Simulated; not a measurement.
# CH3BCl2S: results and run times by method

CH3BCl2S has 8 atoms, and is taken here as neutral and with spin multiplicity 3, which need not be its ground state. A run at the PBE0-D4/def2-TZVP level (191 basis functions) took 5.0 s, on 4 threads of an Arm Neoverse V2.

Neighbour distances: B–Cl 1.75 to 1.76 Å, C–S 1.81 Å, B–S 1.78 Å, C–H 1.10 Å. Single points, run with an electronic-structure code. Settings: def2-TZVP (191 functions); unrestricted; no search from other starts. Each one ran with 4 threads of an Arm Neoverse V2.
- PBE-D4 (started from an earlier run): 3.4 s; energy −1382.73415 hartree
- r²SCAN-D4 (started from an earlier run): 7.0 s; energy −1383.24165 hartree
- PBE0-D4: 5.0 s; energy −1382.84692 hartree

No ratio to PBE-D4 is drawn for r²SCAN-D4 or PBE0-D4, because of different settings or a start from an earlier run.

The PBE0-D4 run was launched with `dft run in.yaml --threads 4 --pin off --events-out ev --progress --plain --max-ram 3916MiB`.

Times are wall-clock times, each measured once on a host shared with other jobs, which makes it rough. The program was a development build of December 2026, and later builds may differ in speed. Results belong to these settings; their convergence is not shown here.
